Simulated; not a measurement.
How long does CCSD(T) take for Si3H3Cl?

Si3H3Cl (SMILES [SiH2]1[Si-]2[Cl+][SiH]12) has 7 atoms, and is taken here as neutral and with spin multiplicity 1. A run at the CCSD(T)/def2-SVP level (87 basis functions) finished in 10 s, on 1 thread of an Intel Xeon at 2.5 GHz (Skylake/Cascade Lake). Every run below took under a minute.

Neighbour distances: Si–Cl 2.20 to 2.56 Å, Si–Si 2.25 to 2.47 Å, Si–H 1.49 to 1.50 Å. Single points, computed with an electronic-structure code. Hardware for each run: 1 thread of an Intel Xeon at 2.5 GHz (Skylake/Cascade Lake).

Method   Basis                       Energy (hartree)  Correlation energy (hartree)  Wall time  Notes
MP2      def2-TZVPP (210 functions)  −1328.56125       −0.53259                      22 s       20 frozen orbitals
CCSD(T)  def2-SVP (87 functions)     −1328.04353       −0.47777                      10 s       20 frozen orbitals

No cost ratio is given, since the runs differ in settings.

The CCSD(T)/def2-SVP run was launched with:
    dft run input.yaml --threads 1 --pin off --max-ram 2610MiB --events-out events.jsonl --progress --plain --runs-dir runs

Each time is the wall time of a single run on a host shared with other jobs, which makes it rough. The times of the program are those of a development build of December 2026. Unless noted, its times include a search for a lower state from other starts. Results belong to these settings; their convergence is not shown here.
